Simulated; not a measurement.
How long does CCSD(T) take for CH12N2Si3?

CH12N2Si3 (SMILES C[SiH2]N([SiH3])[SiH2]N) has 18 atoms, and is taken here as neutral and with spin multiplicity 1. A run at the CCSD(T)/def2-SVP level (156 basis functions) finished in 27 s, on 4 threads of an Arm Neoverse V1. Every run below took under a minute.

Neighbour distances include: Si–N 1.73 to 1.76 Å, Si–C 1.88 Å, Si–H 1.49 Å, N–H 1.01 Å. Single points, run with an electronic-structure code. Each one ran with 4 threads of an Arm Neoverse V1.

Method   Basis                       Energy (hartree)  Correlation energy (hartree)  Wall time  Notes
MP2      def2-TZVPP (387 functions)  −1021.75829       −0.98458                      10 s       18 frozen orbitals
CCSD(T)  def2-SVP (156 functions)    −1021.17457       −0.89599                      27 s       18 frozen orbitals

No ratio is drawn from the two times, since the runs differ in settings.

Another geometry was used too. Neighbour distances include: Si–N 1.72 to 1.75 Å, Si–C 1.89 Å, Si–H 1.46 to 1.47 Å, N–H 1.01 Å. Single point, run with an electronic-structure code. Settings: def2-SVP (156 functions); no search from other starts. r²SCAN-D4 took 2.3 s on 4 threads of an Arm Neoverse V1. Result: energy −1022.84654 hartree.

The CCSD(T)/def2-SVP run was launched with:
    dft run input.yaml --threads 4 --pin off --max-ram 7830MiB --events-out events.jsonl --progress --plain --runs-dir runs

Times are wall-clock times, each measured once on a shared host, where other jobs can slow it. The times of the program are those of a development build of December 2026. Unless noted, its times include a search for a lower state from other starts. The results hold for the settings shown, and need not be converged.
